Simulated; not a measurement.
What PBE and CCSD(T) cost for CHLiN

CHLiN (SMILES C#N.[Li+]) has 4 atoms, and is taken here with a charge of +1 and with spin multiplicity 1. A run at the CCSD(T)/def2-TZVPPD level (113 basis functions) took 2.9 s, on 2 threads of an Arm Neoverse V1. Every run below took under ten seconds.

Neighbour distances: C–N 1.14 Å, C–H 1.08 Å. No bond of normal length joins Li and CHN, which come within 3.84 Å. Single points, run with an electronic-structure code. Settings: def2-TZVPPD (113 functions). Each run used 2 threads of an Arm Neoverse V1.

Method     Energy (hartree)  Correlation energy (hartree)  HOMO–LUMO gap (eV)  Wall time  Notes
PBE-D4     −100.62380        –                             –                   0.70 s
r²SCAN-D4  −100.70514        –                             –                   1.4 s
B3LYP-D4   −100.77186        –                             –                   0.90 s
PBE0-D4    −100.62821        –                             7.81                0.70 s
ωB97M-V    −100.72765        –                             –                   2.7 s
CCSD(T)    −100.56752        −0.39871                      –                   2.9 s      2 frozen orbitals

On like hardware and at like settings, ωB97M-V took about 1.9 times as long as r²SCAN-D4, and CCSD(T) about 2.1 times. No ratio to r²SCAN-D4 is drawn for B3LYP-D4 or PBE0-D4, because of a very short run.

The CCSD(T) run was launched with:
    dft run in.yaml --threads 2 --pin off --events-out ev --progress --plain --max-ram 5222MiB

Times are wall-clock times, each measured once on a shared host, where other jobs can slow it. The program was a development build of December 2026, and later builds may differ in speed. Unless noted, its times include a search for a lower state from other starts. The results hold for the settings shown, and need not be converged.
